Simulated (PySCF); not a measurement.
# What mPW1PW91 and PBE0 cost for C3H10BrGeN

C3H10BrGeN (SMILES C[N](C)[GeH]([CH3])[Br]) has 16 atoms, and is taken here as neutral and with spin multiplicity 1. An NMR calculation at the PBE0/pcSseg-1 level (200 basis functions) took 23 s in PySCF, on 1 thread of an Arm Neoverse V2.

Neighbour distances include: Ge–Br 2.29 Å, Ge–N 1.83 Å, Ge–C 1.99 Å, C–N 1.45 Å. NMR calculations, computed with PySCF 2.14.0 (with in-house routines). Settings: pcSseg-1 (200 functions); density fitting. Each one ran with 1 thread of an Arm Neoverse V2.
- PBE0: 23 s; mean C shielding 156.7 ppm, mean H shielding 29.27 ppm, HOMO–LUMO gap 6.76 eV
- mPW1PW91 (also field gradients): 26 s; mean C shielding 155.7 ppm, mean H shielding 29.32 ppm, HOMO–LUMO gap 6.79 eV

No ratio is drawn from the two times, since the runs differ in settings.

Each time is the wall time of a single run on a host shared with other jobs, which makes it rough. The results hold for the settings shown, and need not be converged.
